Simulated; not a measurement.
Timings for GeSiH3OF3: HF and r²SCAN

GeSiH3OF3 (SMILES F[SiH2][O][GeH]([F])[F]) has 9 atoms, and is taken here as neutral and with spin multiplicity 1. A run at the r²SCAN-D4/def2-SVP level (121 basis functions) needed 1.1 s, on 2 threads of an Intel Xeon 6975P-C (Granite Rapids). Every run below took under ten seconds.

Neighbour distances include: Ge–F 1.72 Å, Ge–O 1.68 Å, Si–F 1.60 Å, Si–O 1.63 Å. Single points, run with an electronic-structure code. Each one ran with 2 threads of an Intel Xeon 6975P-C (Granite Rapids).

Method     Basis                     Energy (hartree)  HOMO–LUMO gap (eV)  Wall time  Notes
r²SCAN-D4  def2-SVP (121 functions)  −2742.40603       8.11                1.1 s      no search from other starts
HF         STO-3G (50 functions)     −2707.15816       –                   0.24 s

No ratio is drawn from the two times, since the runs differ in settings.

The r²SCAN-D4/def2-SVP run was launched with:
    dft run input.yaml --threads 2 --pin off --max-ram 5220MiB --events-out events.jsonl --progress --plain --runs-dir runs

Each time is the wall time of a single run on a host shared with other jobs, which makes it rough. The times of the program are those of a development build of December 2026. Unless noted, its times include a search for a lower state from other starts. Results belong to these settings; their convergence is not shown here.
